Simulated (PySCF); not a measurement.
# What KT2 and PBE0 cost for C7H14

C7H14 (SMILES CCCC1CCC1) has 21 atoms, and is taken here as neutral and with spin multiplicity 1. A TDDFT calculation at the PBE0/def2-SVPD level (252 basis functions) finished in 49 s in PySCF, on 1 thread of an Arm Neoverse V2. Every run below took under a minute.

Neighbour distances: C–C 1.52 to 1.54 Å, C–H 1.09 Å. TDDFT calculations with polarisability, run with PySCF 2.14.0 (with in-house routines). Settings: def2-SVPD (252 functions); density fitting.
- KT2 (1 singlet and 2 triplets): 27 s on 1 thread of an AMD EPYC 9R45 (Zen 5); lowest singlet excitation 7.01 eV, HOMO–LUMO gap 7.00 eV
- PBE0 (6 singlets and 2 triplets): 49 s on 1 thread of an Arm Neoverse V2; lowest singlet excitation 7.81 eV, HOMO–LUMO gap 8.93 eV

No cost ratio is given, since the runs differ in hardware and settings.

Each time is the wall time of a single run on a shared host, where other jobs can slow it. Results belong to these settings; their convergence is not shown here.
